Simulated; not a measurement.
# How long does r²SCAN take for Lu2RuIr?

The system is a crystal of composition Lu2RuIr. A relaxation of cell and atoms at the r²SCAN level (4 atoms, 12×12×12 k mesh) finished in 3.9 min, on 1 thread of an Arm Neoverse V1.

Starting cell: 4 atoms, space group Fm-3m, edges of 4.737 Å, angles of 60°, 18.79 Å³ per atom. Relaxations of cell and atoms, computed with an electronic-structure code. Settings: a 12×12×12 k mesh; no spin polarisation. Hardware for each run: 1 thread of an Arm Neoverse V1.

| Method | Basis | Relaxed volume (Å³/atom) | Gap (eV) | Wall time |
| --- | --- | --- | --- | --- |
| PBE | PAW, 420 eV | 18.72 | none | 88 s |
| r²SCAN | PAW, 500 eV | 18.31 | none | 3.9 min |

No ratio is drawn from the two times, since the runs differ in settings.

The r²SCAN run was launched with `dft run input.yaml --threads 1 --pin off --max-ram 2560MiB --backend cpu --events-out ev --progress --plain --runs-dir out`.

Times are wall-clock times, each measured once on a shared host, where other jobs can slow it. The program was a development build of December 2026, and later builds may differ in speed. The results hold for the settings shown, and need not be converged.
